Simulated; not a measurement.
# The cost of calculations on C6H12O

C6H12O has 19 atoms, and is taken here with a charge of +1 and with spin multiplicity 2. A run at the CCSD(T)/def2-TZVPP level (385 basis functions) finished in 3.3 min, on one NVIDIA H100 GPU and 2 threads of an AMD EPYC 7R13 (Zen 3). Every run below took under five minutes.

Neighbour distances: C–O 1.20 Å, C–C 1.50 to 1.53 Å, C–H 1.09 to 1.12 Å. Single points, run with an electronic-structure code. Settings: unrestricted. Each one ran with one NVIDIA H100 GPU and 2 threads of an AMD EPYC 7R13 (Zen 3).

| Method | Basis | Energy (hartree) | Correlation energy (hartree) | Wall time | Notes |
| --- | --- | --- | --- | --- | --- |
| PBE-D4 | def2-TZVPP (385 functions) | −310.46289 | – | 28 s |  |
| r²SCAN-D4 | def2-TZVPP (385 functions) | −310.67474 | – | 52 s |  |
| B3LYP-D4 | def2-TZVPP (385 functions) | −310.87855 | – | 21 s |  |
| PBE0-D4 | def2-TZVPP (385 functions) | −310.48615 | – | 18 s |  |
| ωB97M-V | def2-TZVPP (385 functions) | −310.68864 | – | 12 s |  |
| B2PLYP | def2-TZVPP (385 functions) | −310.56680 | – | 9.5 s | 7 frozen orbitals |
| MP2 | def2-QZVPP (759 functions) | −310.15050 | −1.27420 | 9.5 s | 7 frozen orbitals |
| CCSD(T) | def2-TZVPP (385 functions) | −310.18964 | −1.32777 | 3.3 min | 7 frozen orbitals |

No ratio to PBE-D4/def2-TZVPP is drawn for the higher levels, because of different settings or searches for a lower state.

The CCSD(T)/def2-TZVPP run was launched with `dft run in.yaml --threads 2 --pin off --events-out ev --progress --plain --max-ram 20480MiB --backend cuda --devices 0, --max-vram 18GiB`.

Times are wall-clock times, each measured once on a shared host, where other jobs can slow it. Other jobs may have used the GPU too. The times of the program are those of a development build of December 2026. Unless noted, its times include a search for a lower state from other starts. The results hold for the settings shown, and need not be converged.
